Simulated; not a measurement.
# What PBE and CCSDT(Q) cost for Ga2HCl

Ga2HCl has 4 atoms, and is taken here with a charge of +1 and with spin multiplicity 4, which need not be its ground state. A run at the CCSDT(Q)/cc-pVDZ level (77 basis functions) took 3.7 min, on 1 thread of an Arm Neoverse V2. Every run below took under five minutes.

Neighbour distances: Ga–Ga 2.48 Å, Ga–Cl 2.16 Å, Ga–H 1.56 Å. Single points, run with an electronic-structure code. Hardware for each run: 1 thread of an Arm Neoverse V2.

| Method | Basis | Energy (hartree) | Correlation energy (hartree) | Wall time | Notes |
| --- | --- | --- | --- | --- | --- |
| PBE | cc-pVDZ (77 functions) | −4309.29701 | – | 17 s | unrestricted |
| r²SCAN | cc-pVDZ (77 functions) | −4310.00870 | – | 46 s | unrestricted; also forces |
| HF | cc-pVDZ (77 functions) | −4306.17606 | – | 19 s | unrestricted |
| B3LYP | cc-pVDZ (77 functions) | −4310.17594 | – | 7.5 s | unrestricted |
| BHLYP | cc-pVDZ (77 functions) | −4310.00795 | – | 8.5 s | unrestricted |
| ωB97M-V | cc-pVDZ (77 functions) | −4309.81699 | – | 50 s | unrestricted; also forces |
| PBE-QIDH | cc-pVDZ (77 functions) | −4308.49134 | – | 21 s | 33 frozen orbitals; unrestricted |
| RPA@PBE | cc-pVDZ (77 functions) | −4306.52926 | −0.41975 | 26 s | 33 frozen orbitals; unrestricted |
| MRCISD+Q(3,8) | STO-3G (46 functions) | −4257.05034 | – | 31 s | frozen core; restricted open-shell |
| BCCD(T) | cc-pVDZ (77 functions) | −4306.41943 | −0.25211 | 97 s | 33 frozen orbitals; restricted open-shell |
| CCSDT | STO-3G (46 functions) | −4257.05514 | −0.08985 | 86 s | 23 frozen orbitals; restricted open-shell |
| CCSDT(Q) | cc-pVDZ (77 functions) | −4306.42283 | −0.24676 | 3.7 min | 33 frozen orbitals; unrestricted |

No ratio to PBE/cc-pVDZ is drawn for the higher levels, because of different settings or searches for a lower state. The T1 diagnostic reaches 0.080, so coupled cluster is less dependable here than usual.

The CCSDT(Q)/cc-pVDZ run was launched with `dft run in.yaml --threads 1 --pin off --events-out ev --progress --plain --max-ram 2393MiB`.

Times are wall-clock times, each measured once on a host shared with other jobs, which makes it rough. The program was a development build of December 2026, and later builds may differ in speed. Unless noted, its times include a search for a lower state from other starts. The results hold for the settings shown, and need not be converged.
